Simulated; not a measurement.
How long does CCSD(T) take for C2H9AlB2?

C2H9AlB2 (SMILES B[CH2][AlH][CH2]B) has 14 atoms, and is taken here as neutral and with spin multiplicity 1. A run at the CCSD(T)/def2-SVP level (119 basis functions) needed 13 s, on 2 threads of an Intel Xeon Platinum 8488C (Sapphire Rapids). Every run below took under a minute.

Neighbour distances include: Al–C 1.98 Å, B–C 1.52 Å, Al–H 1.58 Å, C–H 1.10 to 1.11 Å. Single points, computed with an electronic-structure code. Hardware for each run: 2 threads of an Intel Xeon Platinum 8488C (Sapphire Rapids).

Method   Basis                       Energy (hartree)  Correlation energy (hartree)  Wall time  Notes
MP2      def2-TZVPP (292 functions)  −372.93696        −0.63968                      9.3 s      9 frozen orbitals
CCSD(T)  def2-SVP (119 functions)    −372.68223        −0.61078                      13 s       9 frozen orbitals

No cost ratio is given, since the runs differ in settings.

Another geometry was used too. Neighbour distances include: Al–C 2.01 Å, B–C 1.53 Å, Al–H 1.55 Å, C–H 1.09 to 1.10 Å. Single point, computed with an electronic-structure code. Settings: def2-SVP (119 functions); no search from other starts. r²SCAN-D4 took 1.8 s on 2 threads of an Intel Xeon Platinum 8488C (Sapphire Rapids). Result: energy −373.42992 hartree, HOMO–LUMO gap 4.05 eV.

The CCSD(T)/def2-SVP run was launched with:
    dft run input.yaml --threads 2 --pin off --max-ram 5220MiB --events-out events.jsonl --progress --plain --runs-dir runs

Times are wall-clock times, each measured once on a host shared with other jobs, which makes it rough. The program was a development build of December 2026, and later builds may differ in speed. Unless noted, its times include a search for a lower state from other starts. Results belong to these settings; their convergence is not shown here.
